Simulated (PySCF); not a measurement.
What revPBE and B3LYP cost for YbH5O

YbH5O has 7 atoms, and is taken here with a charge of −1 and with spin multiplicity 1. A run at the B3LYP level (120 basis functions) finished in 8.0 s in PySCF, on 2 threads of an Arm Neoverse V1, building on an earlier run.

Neighbour distances: Yb–O 2.42 Å, Yb–H 2.18 to 2.32 Å, O–H 0.97 to 1.08 Å. Single points with forces, run with PySCF 2.14.0. Settings: Yb def2-SVP with ECP28, H def2-SVP, O def2-SVP (120 functions); density fitting; started from an earlier run. Each one ran with 2 threads of an Arm Neoverse V1.

Method  Energy (hartree)  HOMO–LUMO gap (eV)  Wall time
revPBE  −1237.74666       0.68                12 s
B3LYP   −1237.47438       2.82                8.0 s

No ratio is drawn from the two times, because of a start from an earlier run. The highest filled level lies above zero in at least one run, where the extra charge is then held only by the finite basis.

The B3LYP run was launched with:
    OMP_NUM_THREADS=2 python run.py

Times are wall-clock times, each measured once on a shared host, where other jobs can slow it. The results hold for the settings shown, and need not be converged.
